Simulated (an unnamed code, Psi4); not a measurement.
AlH2OCl at 17 levels of theory: results, times and hardware

AlH2OCl has 5 atoms, and is taken here with a charge of −1 and with spin multiplicity 2.

Neighbour distances: Al–Cl 2.10 Å, Al–O 1.68 Å, Al–H 1.56 Å, O–H 0.96 Å. Single points, computed with the unnamed code. Settings: STO-3G (25 functions); unrestricted. Each run used 1 thread of an AMD EPYC 9R45 (Zen 5).

Method    Energy (hartree)  Correlation energy (hartree)  Wall time  Notes
PBE       −769.45986        –                             1.5 s
SVWN5     −766.72353        –                             0.68 s
r²SCAN    −769.84313        –                             2.6 s
HF        −768.42871        –                             0.14 s
B3LYP     −769.90034        –                             1.1 s
PBE0      −769.58887        –                             1.0 s
ωB97M-V   −769.96458        –                             21 s
B2PLYP    −769.49381        –                             1.2 s      11 frozen orbitals
MP2       −768.48009        −0.05138                      0.14 s     11 frozen orbitals
RPA@PBE   −768.54997        −0.14062                      1.7 s      11 frozen orbitals
CCSD(T)   −768.50099        −0.07228                      0.20 s     11 frozen orbitals
CCSDT     −768.50125        −0.07254                      0.70 s     11 frozen orbitals
CCSDT(Q)  −768.50123        −0.07252                      0.98 s     11 frozen orbitals
CCSDTQ    −768.50122        −0.07251                      63 s       11 frozen orbitals
full CI   −768.50120        –                             7.2 s      11 frozen orbitals

No ratio to PBE is drawn for the higher levels, because of different settings or searches for a lower state. CCSDTQ lies 0.23 millihartree below CCSD(T).

The geometry is the same as above. Single points, computed with Psi4 1.11. Settings: unrestricted. Each run used 1 thread of an Intel Xeon 6975P-C (Granite Rapids).

Method  Basis                        Energy (hartree)  Notes
BOP     jun-cc-pVTZ (153 functions)  −779.16386
M06-L   aug-cc-pVDZ (95 functions)   −779.15252        also forces
B3LYP   aug-cc-pVDZ (95 functions)   −779.21854        also forces
B2PLYP  aug-cc-pVDZ (95 functions)   −778.85621        11 frozen orbitals; density fitting for correlation

No ratio to BOP/jun-cc-pVTZ is drawn for M06-L/aug-cc-pVDZ, B3LYP/aug-cc-pVDZ or B2PLYP/aug-cc-pVDZ, since the runs differ in settings. The highest filled level lies above zero in at least one run, where the extra charge is then held only by the finite basis.

The B2PLYP/aug-cc-pVDZ run was launched with:
    python run.py

Each time is the wall time of a single run on a shared host, where other jobs can slow it. The unnamed code was a development build of December 2026, and later builds may differ in speed. Unless noted, its times include a search for a lower state from other starts. The results hold for the settings shown, and need not be converged.
